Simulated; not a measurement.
# The cost of calculations on CH3N

CH3N has 5 atoms, and is taken here with a charge of +1 and with spin multiplicity 4, which need not be its ground state. A run at the CCSD(T)/def2-QZVPP level (204 basis functions) took 23 s, on 4 threads of an Arm Neoverse V1. Every run below took under a minute.

Neighbour distances: C–N 1.36 Å, N–H 1.03 Å, C–H 1.09 Å. Single points, run with an electronic-structure code. Settings: unrestricted.

| Method | Basis | Energy (hartree) | Correlation energy (hartree) | Wall time | Hardware | Notes |
| --- | --- | --- | --- | --- | --- | --- |
| PBE | cc-pVDZ (43 functions) | −93.97289 | – | 0.69 s | 1 thread, Arm Neoverse V2 |  |
| B97M-V | cc-pVDZ (43 functions) | −94.08510 | – | 3.2 s | 1 thread, Arm Neoverse V2 |  |
| r²SCAN | cc-pVDZ (43 functions) | −94.05123 | – | 1.5 s | 1 thread, Arm Neoverse V2 |  |
| HF | cc-pVDZ (43 functions) | −93.60003 | – | 0.18 s | 1 thread, Arm Neoverse V2 |  |
| B3LYP | cc-pVDZ (43 functions) | −94.09616 | – | 0.69 s | 1 thread, Arm Neoverse V2 |  |
| PBE0 | cc-pVDZ (43 functions) | −93.98867 | – | 0.75 s | 1 thread, Arm Neoverse V2 |  |
| ωB97M-V | cc-pVDZ (43 functions) | −94.04547 | – | 2.7 s | 1 thread, Arm Neoverse V2 |  |
| B2PLYP | cc-pVDZ (43 functions) | −93.99698 | – | 0.84 s | 1 thread, Arm Neoverse V2 | 2 frozen orbitals |
| RPA@PBE | cc-pVDZ (43 functions) | −93.97251 | −0.39594 | 0.90 s | 1 thread, Arm Neoverse V2 | 2 frozen orbitals |
| CCSD(T) | cc-pVDZ (43 functions) | −93.84655 | −0.24652 | 0.81 s | 1 thread, Arm Neoverse V2 | 2 frozen orbitals |
| CCSD(T) | def2-TZVPP (104 functions) | −93.93110 | −0.30205 | 3.8 s | 1 × NVIDIA H100 + 2 threads, AMD EPYC 7R13 (Zen 3) | 2 frozen orbitals |
| CCSD(T) | def2-QZVPP (204 functions) | −93.95312 | −0.31988 | 23 s | 4 threads, Arm Neoverse V1 | 2 frozen orbitals |
| CCSDT | STO-3G (13 functions) | −92.54458 | −0.08246 | 0.90 s | 1 thread, Arm Neoverse V2 | 2 frozen orbitals; no search from other starts; also forces |
| CCSDT(Q) | cc-pVDZ (43 functions) | −93.84762 | −0.24759 | 21 s | 1 thread, Arm Neoverse V2 | 2 frozen orbitals |

No ratio to PBE/cc-pVDZ is drawn for the higher levels, because of different hardware or settings or searches for a lower state. CCSDT(Q)/cc-pVDZ lies 1.07 millihartree below CCSD(T)/cc-pVDZ.

The CCSD(T)/def2-QZVPP run was launched with `dft run in.yaml --threads 4 --pin off --events-out ev --progress --plain --max-ram 9574MiB`.

Each time is the wall time of a single run on a host shared with other jobs, which makes it rough. Other jobs may have used the GPU too. The times of the program are those of a development build of December 2026. Unless noted, its times include a search for a lower state from other starts. Results belong to these settings; their convergence is not shown here.
